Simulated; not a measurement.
# The cost of calculations on MgNH

MgNH has 3 atoms, and is taken here as neutral and with spin multiplicity 3, which need not be its ground state. A run at the CCSD(T)/def2-QZVPP level (150 basis functions) took 15 s, on 4 threads of an AMD EPYC 7R43 (Zen 3). Every run below took under a minute.

Neighbour distances: Mg–N 1.88 Å, N–H 1.01 Å. The geometry need not be a minimum. Single points, run with an electronic-structure code.

| Method | Basis | Energy (hartree) | Correlation energy (hartree) | Wall time | Hardware | Notes |
| --- | --- | --- | --- | --- | --- | --- |
| PBE | 6-31G (24 functions) | −255.10998 | – | 1.0 s | 1 thread, Intel Xeon Platinum 8581C (Emerald Rapids) | unrestricted |
| revPBE | 6-31G (24 functions) | −255.24367 | – | 1.0 s | 1 thread, Intel Xeon Platinum 8581C (Emerald Rapids) | unrestricted |
| r²SCAN | 6-31G (24 functions) | −255.24962 | – | 2.1 s | 1 thread, Intel Xeon Platinum 8581C (Emerald Rapids) | unrestricted |
| HF | 6-31G (24 functions) | −254.55414 | – | 0.18 s | 1 thread, Intel Xeon Platinum 8581C (Emerald Rapids) | unrestricted |
| B3LYP | 6-31G (24 functions) | −255.32520 | – | 0.69 s | 1 thread, Intel Xeon Platinum 8581C (Emerald Rapids) | unrestricted |
| PBE0 | 6-31G (24 functions) | −255.13358 | – | 0.57 s | 1 thread, Intel Xeon Platinum 8581C (Emerald Rapids) | unrestricted |
| ωB97M-V | 6-31G (24 functions) | −255.26522 | – | 2.8 s | 1 thread, Intel Xeon Platinum 8581C (Emerald Rapids) | unrestricted |
| B2PLYP | 6-31G (24 functions) | −255.11590 | – | 0.81 s | 1 thread, Intel Xeon Platinum 8581C (Emerald Rapids) | 6 frozen orbitals; unrestricted |
| MP2 | 6-31G (24 functions) | −254.64499 | −0.09085 | 0.27 s | 1 thread, Intel Xeon Platinum 8581C (Emerald Rapids) | 6 frozen orbitals; unrestricted |
| RPA@PBE | 6-31G (24 functions) | −254.71730 | −0.17734 | 1.4 s | 1 thread, Intel Xeon Platinum 8581C (Emerald Rapids) | 6 frozen orbitals; unrestricted |
| FIC-NEVPT4(SD)(4,4) | 6-31G (24 functions) | −254.65623 | – | 0.97 s | 1 thread, Intel Xeon Platinum 8581C (Emerald Rapids) | frozen core; restricted open-shell |
| CCSD(T) | 6-31G (24 functions) | −254.66006 | −0.10592 | 0.81 s | 1 thread, Intel Xeon Platinum 8581C (Emerald Rapids) | 6 frozen orbitals; unrestricted |
| CCSD(T) | def2-QZVPP (150 functions) | −254.85035 | −0.22848 | 15 s | 4 threads, AMD EPYC 7R43 (Zen 3) | 6 frozen orbitals; unrestricted |
| CCSDT | 6-31G (24 functions) | −254.66052 | −0.10798 | 1.4 s | 1 thread, Arm Neoverse V2 | 6 frozen orbitals; restricted open-shell |
| CCSDT(Q) | 6-31G (24 functions) | −254.66088 | −0.10672 | 2.8 s | 1 thread, Intel Xeon Platinum 8581C (Emerald Rapids) | 6 frozen orbitals; unrestricted |
| CCSDTQ | 6-31G (24 functions) | −254.66083 | −0.10667 | 22 s | 1 thread, Intel Xeon Platinum 8581C (Emerald Rapids) | 6 frozen orbitals; unrestricted |
| full CI | 6-31G (24 functions) | −254.66080 | – | 15 s | 1 thread, Intel Xeon Platinum 8581C (Emerald Rapids) | 6 frozen orbitals; restricted open-shell |

No ratio to PBE/6-31G is drawn for the higher levels, because of different hardware or settings or searches for a lower state. CCSDTQ/6-31G lies 0.77 millihartree below CCSD(T)/6-31G.

The CCSD(T)/def2-QZVPP run was launched with `dft run in.yaml --threads 4 --pin off --events-out ev --progress --plain --max-ram 9574MiB`.

Times are wall-clock times, each measured once on a shared host, where other jobs can slow it. The times of the program are those of a development build of December 2026. Unless noted, its times include a search for a lower state from other starts. The results hold for the settings shown, and need not be converged.
